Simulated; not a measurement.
# Timings for C2H6N2: LDA, CCSD(T) and more

C2H6N2 (SMILES CN=CN) has 10 atoms, and is taken here as neutral and with spin multiplicity 1. A run at the CCSD(T)/def2-TZVPP level (208 basis functions) took 33 s, on 2 threads of an Intel Xeon 6975P-C (Granite Rapids). Every run below took under a minute.

Neighbour distances: C–N 1.27 to 1.44 Å, N–H 1.00 to 1.01 Å, C–H 1.09 to 1.10 Å. Single points, computed with an electronic-structure code. Each one ran with 2 threads of an Intel Xeon 6975P-C (Granite Rapids).

| Method | Basis | Energy (hartree) | Correlation energy (hartree) | HOMO–LUMO gap (eV) | Dipole (D) | Wall time | Notes |
| --- | --- | --- | --- | --- | --- | --- | --- |
| LDA | def2-TZVPP (208 functions) | −187.74921 | – | 5.21 | – | 1.4 s |  |
| BLYP-D4 | def2-TZVPP (208 functions) | −189.32819 | – | 5.28 | – | 2.3 s |  |
| B97M-V | def2-TZVPP (208 functions) | −189.36871 | – | 5.98 | – | 7.0 s |  |
| r²SCAN-D4 | def2-TZVPP (208 functions) | −189.27789 | – | 5.86 | 3.23 | 4.0 s | also forces |
| CAM-B3LYP-D4 | def2-TZVPP (208 functions) | −189.29873 | – | 9.76 | – | 2.8 s |  |
| HSE06-D4 | def2-TZVPP (208 functions) | −189.15691 | – | 6.86 | – | 2.2 s |  |
| PBE0-D4 | def2-TZVPP (208 functions) | −189.16769 | – | 7.63 | – | 2.7 s |  |
| B2PLYP | def2-TZVPP (208 functions) | −189.22712 | – | – | – | 4.3 s | 4 frozen orbitals |
| MP2 | def2-QZVPP (408 functions) | −188.99803 | −0.80465 | – | – | 19 s | 4 frozen orbitals |
| RPA@PBE | def2-TZVPP (208 functions) | −189.35860 | −1.21672 | – | – | 3.9 s | 4 frozen orbitals |
| CCSD(T) | def2-TZVPP (208 functions) | −188.99893 | −0.81469 | – | – | 33 s | 4 frozen orbitals |

With matching settings and hardware, B2PLYP/def2-TZVPP took about 3.0 times as long as LDA/def2-TZVPP, RPA@PBE/def2-TZVPP about 2.8 times and CCSD(T)/def2-TZVPP about 23 times. No ratio to LDA/def2-TZVPP is drawn for r²SCAN-D4/def2-TZVPP or MP2/def2-QZVPP, since the runs differ in settings.

The CCSD(T)/def2-TZVPP run was launched with `dft run in.yaml --threads 2 --pin off --events-out ev --progress --plain --max-ram 4352MiB`.

Times are wall-clock times, each measured once on a shared host, where other jobs can slow it. The times of the program are those of a development build of December 2026. Unless noted, its times include a search for a lower state from other starts. Results belong to these settings; their convergence is not shown here.
